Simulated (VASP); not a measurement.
# The cost of calculations on Cd7F16

The system is a supercell of composition Cd7F16. A run at the HSE06 level (23 atoms, 1×1×1 k mesh) took 3.0 min in VASP, on one NVIDIA H100 GPU and 1 MPI rank on an Intel Xeon Platinum 8481C (Sapphire Rapids). Every run below took under ten minutes.

Cell: 23 atoms, edges of 7.752 Å, angles of 60°, 14.32 Å³ per atom. Single point with forces and stress, computed with VASP 6.6.1. Settings: plane waves to 520 eV with PAW (Cd, F); a 1×1×1 k mesh; no spin polarisation. HSE06 (PRECFOCK = Fast) took 3.0 min on one NVIDIA H100 GPU and 1 MPI rank on an Intel Xeon Platinum 8481C (Sapphire Rapids). Result: pressure −1.1 GPa, largest force 0.228 eV/Å.

The time of HSE06 includes a first step with PBE, which took 30 s.

Another structure of this composition: 23 atoms, edges of 7.700 Å, angles of 60°, 14.03 Å³ per atom. Single point with forces, stress and fields on a grid, run with VASP 6.6.1. Settings: plane waves to 520 eV with PAW (Cd, F); a 4×4×4 k mesh; no spin polarisation. PBE-D3(BJ) took 7.3 min with 1 MPI rank on an Intel Xeon 6975P-C (Granite Rapids). Result: no gap, pressure 1.1 GPa, largest force 0.039 eV/Å.

Each step of the HSE06 run was launched with `mpirun -np 1 vasp_gam > vasp.out`.

Each time is the wall time of a single run on a shared host, where other jobs can slow it. Other jobs may have used the GPU too. The 1×1×1 mesh is coarse, and a denser one would cost more. The results hold for the settings shown, and need not be converged.
